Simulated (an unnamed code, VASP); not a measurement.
# How long does r²SCAN take for Mg3PbO4?

The system is a crystal of composition Mg3PbO4. A relaxation of cell and atoms at the r²SCAN+rVV10 level (8 atoms, 8×8×8 k mesh) needed 63 s in the unnamed code, on 4 threads of an AMD EPYC (Zen 3).

Starting cell: 8 atoms, space group I4/mmm, edges of 5.527 Å, angles of 130.1°, 130.1° and 73.3°, 12.06 Å³ per atom. Relaxation of cell and atoms, computed with the unnamed code. Settings: plane waves to 500 eV with PAW; an 8×8×8 k mesh; no spin polarisation. r²SCAN+rVV10 took 63 s on 4 threads of an AMD EPYC (Zen 3). Result: relaxed volume 11.99 Å³/atom, gap 1.00 eV.

Another cell: 8 atoms, space group Imm2, edges of 5.431 Å, angles of 132.8°, 120.3° and 79.4°, 12.29 Å³ per atom. Single point with forces and stress, run with VASP 6.6.1. Settings: plane waves to 600 eV with PAW (Mg, O, Pb_d); a 6×6×6 k mesh; no spin polarisation; PBEsol. Result: gap 2.45 eV, pressure −0.4 GPa, largest force 0.024 eV/Å.

A busy host probably lengthened the run of PBEsol.

The r²SCAN+rVV10 run was launched with `dft run input.yaml --threads 4 --pin off --max-ram 4608MiB --backend cpu --events-out ev --progress --plain --runs-dir out`.

Each time is the wall time of a single run on a host shared with other jobs, which makes it rough. The unnamed code was a development build of December 2026, and later builds may differ in speed. Gaps are read on the k mesh, which can miss the band edges. The results hold for the settings shown, and need not be converged.
